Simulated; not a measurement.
# What PBEsol and r²SCAN cost for PI3

The system is a crystal of composition PI3. A relaxation of cell and atoms at the r²SCAN+rVV10 level (8 atoms, 6×6×4 k mesh) needed 96 s, on 4 threads of an Arm Neoverse V2. Every run below took under ten minutes.

Starting cell: 8 atoms, space group P6_3/m, edges of 6.928, 6.928 and 6.951 Å, angles of 90°, 90° and 120°, 36.11 Å³ per atom. Relaxation of cell and atoms, run with an electronic-structure code. Further output: fields on a grid. Settings: plane waves to 500 eV with PAW; a 6×6×4 k mesh; no spin polarisation. r²SCAN+rVV10 took 96 s on 4 threads of an Arm Neoverse V2. Result: relaxed volume 38.06 Å³/atom, no gap.

Starting cell: 8 atoms, space group P1, edges of 6.976, 6.959 and 6.886 Å, angles of 89.8°, 90.3° and 120.8°, 35.88 Å³ per atom. Relaxation of cell and atoms, run with an electronic-structure code. Settings: plane waves to 420 eV with PAW; a 6×6×4 k mesh; no spin polarisation. PBEsol took 5.9 min on 4 threads of an Arm Neoverse V2. Result: relaxed volume 37.32 Å³/atom, gap 1.83 eV.

The r²SCAN+rVV10 run was launched with `dft run input.yaml --threads 4 --pin off --max-ram 4608MiB --backend cpu --events-out ev --progress --plain --runs-dir out`.

Each time is the wall time of a single run on a host shared with other jobs, which makes it rough. The times of the program are those of a development build of December 2026. Gaps are read on the k mesh, which can miss the band edges. Results belong to these settings; their convergence is not shown here.
